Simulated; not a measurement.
CH6KSi: results and run times by method

CH6KSi has 9 atoms, and is taken here with a charge of +1 and with spin multiplicity 1. A run at the CCSD(T)/def2-TZVPPD level (223 basis functions) needed 44 s, on 4 threads of an Arm Neoverse V2. Every run below took under a minute.

Neighbour distances: Si–C 1.86 Å, K–H 2.82 Å, Si–H 1.49 to 1.51 Å, C–H 1.09 Å. Single points, computed with an electronic-structure code. Settings: def2-TZVPPD (223 functions). Each run used 4 threads of an Arm Neoverse V2.

Method     Energy (hartree)  Correlation energy (hartree)  HOMO–LUMO gap (eV)  Wall time  Notes
PBE-D4     −930.55406        –                             –                   1.8 s
r²SCAN-D4  −930.90089        –                             –                   3.5 s
B3LYP-D4   −931.04199        –                             –                   2.5 s
PBE0-D4    −930.64607        –                             7.53                2.2 s
ωB97M-V    −930.90352        –                             –                   8.5 s
CCSD(T)    −929.87313        −0.53603                      –                   44 s       11 frozen orbitals

At the same numerical settings on the same kind of machine, r²SCAN-D4 took about 2.0 times as long as PBE-D4, ωB97M-V about 4.9 times and CCSD(T) about 25 times.

The CCSD(T) run was launched with:
    dft run in.yaml --threads 4 --pin off --events-out ev --progress --plain --max-ram 9574MiB

Each time is the wall time of a single run on a host shared with other jobs, which makes it rough. The program was a development build of December 2026, and later builds may differ in speed. Unless noted, its times include a search for a lower state from other starts. Results belong to these settings; their convergence is not shown here.
